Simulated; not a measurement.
# How long does r²SCAN take for GaAlBSiH4Cl?

GaAlBSiH4Cl has 9 atoms, and is taken here as neutral and with spin multiplicity 1. A run at the r²SCAN-D4/def2-SVP level (120 basis functions) finished in 2.8 s, on 2 threads of an Intel Xeon Platinum 8375C (Ice Lake).

Neighbour distances include: Ga–Cl 2.12 Å, Ga–Si 2.83 Å, Ga–Al 2.78 Å, Ga–B 2.13 Å. Single points, run with an electronic-structure code. Hardware for each run: 2 threads of an Intel Xeon Platinum 8375C (Ice Lake).
- r²SCAN-D4 (def2-SVP, 120 functions; no search from other starts): 2.8 s; energy −2943.50107 hartree, HOMO–LUMO gap 1.55 eV
- HF (STO-3G, 54 functions): 0.56 s; energy −2906.66668 hartree

No ratio is drawn from the two times, since the runs differ in settings.

The r²SCAN-D4/def2-SVP run was launched with `dft run input.yaml --threads 2 --pin off --max-ram 4350MiB --events-out events.jsonl --progress --plain --runs-dir runs`.

Each time is the wall time of a single run on a shared host, where other jobs can slow it. The program was a development build of December 2026, and later builds may differ in speed. Unless noted, its times include a search for a lower state from other starts. The results hold for the settings shown, and need not be converged.
